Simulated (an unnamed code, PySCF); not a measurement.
The cost of calculations on C5H9Br

C5H9Br (SMILES BrC1CCCC1) has 15 atoms, and is taken here as neutral and with spin multiplicity 1. A run at the CCSD(T)/def2-TZVPP level (329 basis functions) needed 27 s in the unnamed code, on one NVIDIA H100 GPU and 2 threads of an AMD EPYC 7R13 (Zen 3).

Neighbour distances: C–Br 1.95 Å, C–C 1.52 to 1.55 Å, C–H 1.09 Å. Single points, computed with the unnamed code. Hardware for each run: one NVIDIA H100 GPU and 2 threads of an AMD EPYC 7R13 (Zen 3).

Method        Basis                       Energy (hartree)  Correlation energy (hartree)  HOMO–LUMO gap (eV)  Dipole (D)  Wall time  Notes
LDA           def2-TZVPP (329 functions)  −2764.77999       –                             5.50                –           6.5 s
revPBE-D4     def2-TZVPP (329 functions)  −2769.94264       –                             5.59                –           7.0 s
B97M-V        def2-TZVPP (329 functions)  −2769.73081       –                             6.24                –           6.0 s
r²SCAN-D4     def2-TZVPP (329 functions)  −2770.05043       –                             6.14                2.48        4.5 s      also forces
CAM-B3LYP-D4  def2-TZVPP (329 functions)  −2770.20436       –                             10.19               –           6.0 s
HSE06-D4      def2-TZVPP (329 functions)  −2769.65122       –                             7.04                –           6.5 s
PBE0-D4       def2-TZVPP (329 functions)  −2769.65989       –                             7.82                –           3.4 s
B2PLYP        def2-TZVPP (329 functions)  −2769.61268       –                             –                   –           6.5 s      14 frozen orbitals
MP2           def2-QZVPP (644 functions)  −2768.63522       −1.50527                      –                   –           13 s       14 frozen orbitals
RPA@PBE       def2-TZVPP (329 functions)  −2768.83958       −1.82833                      –                   –           8.0 s      14 frozen orbitals
CCSD(T)       def2-TZVPP (329 functions)  −2768.30271       −1.23075                      –                   –           27 s       14 frozen orbitals

No ratio to LDA/def2-TZVPP is drawn for the higher levels, because of different settings or a GPU on a shared host.

Another geometry was used too. Neighbour distances: C–Br 1.96 Å, C–C 1.52 to 1.54 Å, C–H 1.09 Å. Single points, computed with PySCF 2.14.0. Settings: 6-31G* (120 functions). Each run used 1 thread of an Intel Xeon at 2.7 GHz.

Method  Energy (hartree)  HOMO–LUMO gap (eV)  Dipole (D)  Notes
PBE     −2769.13694       5.54                2.50
r²SCAN  −2769.65183       6.09                2.61
PBE0    −2769.26909       7.88                2.56
B2PLYP  −2769.15422       –                   –           14 frozen orbitals

The CCSD(T)/def2-TZVPP run was launched with:
    dft run in.yaml --threads 2 --pin off --events-out ev --progress --plain --max-ram 32768MiB --backend cuda --devices 0, --max-vram 18GiB

Times are wall-clock times, each measured once on a host shared with other jobs, which makes it rough. Other jobs may have used the GPU too. The times of the unnamed code are those of a development build of December 2026. Unless noted, its times include a search for a lower state from other starts. Results belong to these settings; their convergence is not shown here.
